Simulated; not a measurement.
How long does HSE06 take for Cd6Zn6Te12?

The system is an interface cell of composition Cd6Zn6Te12. A run at the HSE06 level (24 atoms, 4×4×1 k mesh) took 2.6 min, on one NVIDIA H100 GPU and 4 threads of an AMD EPYC 7R13 (Zen 3). Every run below took under five minutes.

Cell: 24 atoms, edges of 4.289, 4.289 and 39.300 Å, angles of 90°. Single point with forces, populations and analysis of states, run with an electronic-structure code. Settings: plane waves to 420 eV with PAW; a 4×4×1 k mesh; no spin polarisation. HSE06 took 2.6 min on one NVIDIA H100 GPU and 4 threads of an AMD EPYC 7R13 (Zen 3). Result: gap 1.77 eV, largest force 0.037 eV/Å.

Another structure of this composition, at the start: 24 atoms, edges of 4.289, 4.289 and 38.618 Å, angles of 90°. Relaxation of the atoms and part of the cell, computed with an electronic-structure code. Further output: populations. Settings: plane waves to 420 eV with PAW; a 6×6×1 k mesh; no spin polarisation. PBEsol took 48 s on one NVIDIA H100 GPU and 4 threads of an AMD EPYC 7R13 (Zen 3). Result: gap 0.76 eV.

The HSE06 run was launched with:
    dft run in.yaml --threads 4 --pin off --max-ram 42750MiB --runs-dir r --events-out ev --progress --plain --backend cuda --devices 0, --max-vram 37GiB

Each time is the wall time of a single run on a shared host, where other jobs can slow it. Other jobs may have used the GPU too. The program was a development build of December 2026, and later builds may differ in speed. Gaps lie between the cell's highest filled and lowest empty level on the k mesh. Results belong to these settings; their convergence is not shown here.
